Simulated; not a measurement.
The cost of calculations on MoF5

MoF5 has 6 atoms, and is taken here with a charge of +1 and with spin multiplicity 3, which need not be its ground state. A run at the PBE0-D4/def2-TZVP level (195 basis functions) took 16 s, on 4 threads of an Arm Neoverse V2.

Neighbour distances: Mo–F 1.80 to 1.87 Å. Single points, run with an electronic-structure code. Settings: def2-TZVP (195 functions); unrestricted; no search from other starts; core potential. Each run used 4 threads of an Arm Neoverse V2.

Method   Energy (hartree)  Wall time  Notes
PBE-D4   −566.93967        15 s       started from an earlier run
B97M-V   −567.16966        45 s       started from an earlier run
PBE0-D4  −566.82349        16 s

No ratio to PBE-D4 is drawn for B97M-V or PBE0-D4, because of different settings or a start from an earlier run.

The PBE0-D4 run was launched with:
    dft run in.yaml --threads 4 --pin off --events-out ev --progress --plain --max-ram 4787MiB

Each time is the wall time of a single run on a host shared with other jobs, which makes it rough. The program was a development build of December 2026, and later builds may differ in speed. The results hold for the settings shown, and need not be converged.
